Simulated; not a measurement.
The cost of calculations on CH3BClSi

CH3BClSi has 7 atoms, and is taken here with a charge of +1 and with spin multiplicity 1. A run at the CCSD(T)/def2-TZVPP level (188 basis functions) took 30 s, on 2 threads of an Arm Neoverse V2. Every run below took under a minute.

Neighbour distances include: C–Cl 1.80 Å, Si–C 1.72 Å, B–Si 1.93 Å, B–C 1.47 Å. Single points, computed with an electronic-structure code. Settings: def2-TZVPP (188 functions). Hardware for each run: 2 threads of an Arm Neoverse V2.

Method     Energy (hartree)  Correlation energy (hartree)  HOMO–LUMO gap (eV)  Wall time  Notes
PBE-D4     −813.65291        –                             –                   1.8 s
r²SCAN-D4  −813.97523        –                             –                   3.7 s
B3LYP-D4   −814.11782        –                             –                   2.2 s
PBE0-D4    −813.71801        –                             6.22                2.3 s
ωB97M-V    −813.99444        –                             –                   7.5 s
CCSD(T)    −812.97398        −0.62021                      –                   30 s       12 frozen orbitals

At the same numerical settings on the same kind of machine, r²SCAN-D4 took about 2.1 times as long as PBE-D4, ωB97M-V about 4.3 times and CCSD(T) about 17 times.

The CCSD(T) run was launched with:
    dft run in.yaml --threads 2 --pin off --events-out ev --progress --plain --max-ram 4352MiB

Times are wall-clock times, each measured once on a shared host, where other jobs can slow it. The program was a development build of December 2026, and later builds may differ in speed. Unless noted, its times include a search for a lower state from other starts. Results belong to these settings; their convergence is not shown here.
